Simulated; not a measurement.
# How long does r²SCAN take for C3H12BFN2?

C3H12BFN2 has 19 atoms, and is taken here as neutral and with spin multiplicity 1. A run at the r²SCAN-D4/def2-SVP level (158 basis functions) took 2.0 s, on 4 threads of an Arm Neoverse V1. Every run below took under ten seconds.

Neighbour distances include: B–F 1.37 Å, C–N 1.44 to 1.45 Å, B–N 1.41 Å, N–H 1.01 to 1.02 Å. No bond of normal length joins CH5BFN and C2H7N, which come within 1.99 Å. Single points, computed with an electronic-structure code. Each one ran with 4 threads of an Arm Neoverse V1.

| Method | Basis | Energy (hartree) | Wall time | Notes |
| --- | --- | --- | --- | --- |
| r²SCAN-D4 | def2-SVP (158 functions) | −355.35497 | 2.0 s | no search from other starts |
| HF | STO-3G (47 functions) | −349.17834 | 0.22 s |  |

No ratio is drawn from the two times, since the runs differ in settings.

The r²SCAN-D4/def2-SVP run was launched with `dft run input.yaml --threads 4 --pin off --max-ram 7830MiB --events-out events.jsonl --progress --plain --runs-dir runs`.

Times are wall-clock times, each measured once on a shared host, where other jobs can slow it. The program was a development build of December 2026, and later builds may differ in speed. Unless noted, its times include a search for a lower state from other starts. The results hold for the settings shown, and need not be converged.
